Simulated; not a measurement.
# C2H5O2 at 2 levels of theory: results, times and hardware

C2H5O2 (SMILES C=C(O)[OH2+]) has 9 atoms, and is taken here with a charge of +1 and with spin multiplicity 1. A run at the r²SCAN-D4/def2-SVP level (81 basis functions) finished in 1.2 s, on 2 threads of an Arm Neoverse V1. Every run below took under ten seconds.

Neighbour distances: C–O 1.33 to 1.48 Å, C–C 1.31 Å, O–H 0.97 to 0.99 Å, C–H 1.07 Å. Single points, run with an electronic-structure code. Each one ran with 2 threads of an Arm Neoverse V1.
- r²SCAN-D4 (def2-SVP, 81 functions; no search from other starts): 1.2 s; energy −229.03071 hartree
- HF (STO-3G, 25 functions): 0.10 s; energy −225.12971 hartree

No cost ratio is given, since the runs differ in settings.

The r²SCAN-D4/def2-SVP run was launched with `dft run input.yaml --threads 2 --pin off --max-ram 4350MiB --events-out events.jsonl --progress --plain --runs-dir runs`.

Each time is the wall time of a single run on a host shared with other jobs, which makes it rough. The program was a development build of December 2026, and later builds may differ in speed. Unless noted, its times include a search for a lower state from other starts. The results hold for the settings shown, and need not be converged.
